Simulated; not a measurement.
# Timings for C2H6KSn: HF and r²SCAN

C2H6KSn has 10 atoms, and is taken here as neutral and with spin multiplicity 2. A run at the r²SCAN-D4/def2-SVP level (108 basis functions) took 5.7 s, on 2 threads of an Intel Xeon at 2.7 GHz. Every run below took under ten seconds.

Neighbour distances include: Sn–C 2.44 Å, K–C 3.07 to 3.28 Å, C–C 1.41 Å, Sn–H 1.83 Å. Single points, run with an electronic-structure code. Settings: unrestricted. Each run used 2 threads of an Intel Xeon at 2.7 GHz.

| Method | Basis | Energy (hartree) | Wall time | Notes |
| --- | --- | --- | --- | --- |
| r²SCAN-D4 | def2-SVP (108 functions) | −893.76389 | 5.7 s | no search from other starts; core potential |
| HF | STO-3G (56 functions) | −6634.44380 | 3.0 s |  |

No cost ratio is given, since the runs differ in settings.

The r²SCAN-D4/def2-SVP run was launched with `dft run input.yaml --threads 2 --pin off --max-ram 4350MiB --events-out events.jsonl --progress --plain --runs-dir runs`.

Times are wall-clock times, each measured once on a shared host, where other jobs can slow it. The times of the program are those of a development build of December 2026. Unless noted, its times include a search for a lower state from other starts. Results belong to these settings; their convergence is not shown here.
